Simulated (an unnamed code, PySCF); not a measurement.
# C8H8: results and run times by method

C8H8 (SMILES c1ccc2c(c1)CC2) has 16 atoms, and is taken here as neutral and with spin multiplicity 1. A run at the CCSD(T)/def2-TZVPP level (360 basis functions) took 22 s in the unnamed code, on one NVIDIA H100 GPU and 2 threads of an AMD EPYC 7R13 (Zen 3).

Neighbour distances: C–C 1.38 to 1.57 Å, C–H 1.08 to 1.09 Å. Single points, run with the unnamed code. Each one ran with one NVIDIA H100 GPU and 2 threads of an AMD EPYC 7R13 (Zen 3).

| Method | Basis | Energy (hartree) | Correlation energy (hartree) | HOMO–LUMO gap (eV) | Dipole (D) | Wall time | Notes |
| --- | --- | --- | --- | --- | --- | --- | --- |
| BLYP-D4 | def2-TZVPP (360 functions) | −309.62932 | – | 4.69 | – | 3.7 s |  |
| revPBE-D4 | def2-TZVPP (360 functions) | −309.70625 | – | 4.73 | – | 3.2 s |  |
| B97M-V | def2-TZVPP (360 functions) | −309.76173 | – | 5.08 | – | 6.0 s |  |
| r²SCAN-D4 | def2-TZVPP (360 functions) | −309.55844 | – | 5.06 | 0.55 | 4.1 s | also forces |
| HSE06-D4 | def2-TZVPP (360 functions) | −309.36101 | – | 5.80 | – | 3.3 s |  |
| PBE0-D4 | def2-TZVPP (360 functions) | −309.37998 | – | 6.57 | – | 4.6 s |  |
| r²SCAN0-D4 | def2-TZVPP (360 functions) | −309.52842 | – | 6.78 | – | 4.3 s |  |
| PBE-QIDH | def2-TZVPP (360 functions) | −309.31445 | – | – | – | 6.0 s | 8 frozen orbitals |
| MP2 | def2-QZVPP (696 functions) | −309.03862 | −1.35376 | – | – | 8.5 s | 8 frozen orbitals |
| RPA@PBE | def2-TZVPP (360 functions) | −309.63509 | −2.03035 | – | – | 4.5 s | 8 frozen orbitals |
| CCSD(T) | def2-TZVPP (360 functions) | −309.04686 | −1.37475 | – | – | 22 s | 8 frozen orbitals |

No ratio to BLYP-D4/def2-TZVPP is drawn for the higher levels, because of different settings or a GPU on a shared host.

Another geometry was used too. Neighbour distances: C–C 1.39 to 1.57 Å, C–H 1.09 to 1.10 Å. NMR calculations, run with PySCF 2.14.0 (with in-house routines). Settings: pcSseg-1 (176 functions); density fitting. Hardware for each run: 1 thread of an Arm Neoverse N1.

| Method | Mean C shielding (ppm) | Mean H shielding (ppm) | HOMO–LUMO gap (eV) | Notes |
| --- | --- | --- | --- | --- |
| KT2 | 79.9 | 26.07 | 4.74 |  |
| PBE0 | 73.9 | 26.05 | 6.58 | also field gradients |

The CCSD(T)/def2-TZVPP run was launched with `dft run in.yaml --threads 2 --pin off --events-out ev --progress --plain --max-ram 20480MiB --backend cuda --devices 0, --max-vram 18GiB`.

Times are wall-clock times, each measured once on a host shared with other jobs, which makes it rough. Other jobs may have used the GPU too. The times of the unnamed code are those of a development build of December 2026. Unless noted, its times include a search for a lower state from other starts. Results belong to these settings; their convergence is not shown here.
